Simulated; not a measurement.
GeSiH2ICl: results and run times by method

GeSiH2ICl (SMILES [Cl][Ge][SiH2]I) has 6 atoms, and is taken here as neutral and with spin multiplicity 1. A run at the CCSD(T)/def2-SVP level (104 basis functions) finished in 9.6 s, on 2 threads of an Arm Neoverse V2. Every run below took under ten seconds.

Neighbour distances: Si–I 2.52 Å, Ge–Cl 2.25 Å, Ge–Si 2.52 Å, Si–H 1.50 Å. Single points, run with an electronic-structure code. Settings: core potential. Each one ran with 2 threads of an Arm Neoverse V2.

Method   Basis                       Energy (hartree)  Correlation energy (hartree)  Wall time  Notes
MP2      def2-TZVPP (210 functions)  −3122.74259       −1.02619                      7.2 s      23 frozen orbitals
CCSD(T)  def2-SVP (104 functions)    −3121.78175       −0.60240                      9.6 s      23 frozen orbitals

No ratio is drawn from the two times, since the runs differ in settings.

The CCSD(T)/def2-SVP run was launched with:
    dft run input.yaml --threads 2 --pin off --max-ram 4350MiB --events-out events.jsonl --progress --plain --runs-dir runs

Times are wall-clock times, each measured once on a shared host, where other jobs can slow it. The program was a development build of December 2026, and later builds may differ in speed. Unless noted, its times include a search for a lower state from other starts. Results belong to these settings; their convergence is not shown here.
